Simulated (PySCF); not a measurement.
# How long does PBE0 take for C5H8AsN?

C5H8AsN (SMILES [AsH2]Cn1cccc1) has 15 atoms, and is taken here as neutral and with spin multiplicity 1. A TDDFT calculation at the PBE0/def2-SVPD level (222 basis functions) took 52 s in PySCF, on 1 thread of an Intel Xeon Platinum 8259CL (Cascade Lake). Every run below took under five minutes.

Neighbour distances include: C–As 2.01 Å, C–N 1.36 to 1.43 Å, C–C 1.37 to 1.41 Å, As–H 1.50 Å. TDDFT calculations with polarisability, run with PySCF 2.14.0 (with in-house routines). Settings: def2-SVPD (222 functions); density fitting. Each run used 1 thread of an Intel Xeon Platinum 8259CL (Cascade Lake).
- revPBE (3 singlets): 63 s; lowest singlet excitation 4.37 eV, HOMO–LUMO gap 4.25 eV
- PBE0 (6 singlets and 2 triplets): 52 s; lowest singlet excitation 5.16 eV, HOMO–LUMO gap 6.06 eV

No ratio is drawn from the two times, since the runs differ in settings.

Each time is the wall time of a single run on a shared host, where other jobs can slow it. The results hold for the settings shown, and need not be converged.
